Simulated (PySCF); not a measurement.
# The cost of calculations on C12H14O3

C12H14O3 (SMILES COC(=O)c1c(C(C)C)ccccc1=O) has 29 atoms, and is taken here as neutral and with spin multiplicity 1. A run at the PBE0/6-31G* level (238 basis functions) finished in 36 s in PySCF, on 1 thread of an AMD EPYC 7B13 (Zen 3).

Neighbour distances: C–O 1.20 to 1.42 Å, C–C 1.35 to 1.53 Å, C–H 1.08 to 1.09 Å. Single point, run with PySCF 2.14.0 (with in-house routines). Settings: 6-31G* (238 functions); density fitting. PBE0 took 36 s on 1 thread of an AMD EPYC 7B13 (Zen 3). Result: energy −690.54113 hartree, HOMO–LUMO gap 4.76 eV, dipole 4.42 D.

The geometry is the same as above. NMR calculation, computed with PySCF 2.14.0 (with in-house routines). Settings: 6-31G* (238 functions); density fitting. KT2 took 2.2 min on 1 thread of an AMD EPYC 7B13 (Zen 3). Result: mean C shielding 94.6 ppm, mean H shielding 28.84 ppm, HOMO–LUMO gap 2.78 eV.

Times are wall-clock times, each measured once on a shared host, where other jobs can slow it. Results belong to these settings; their convergence is not shown here.
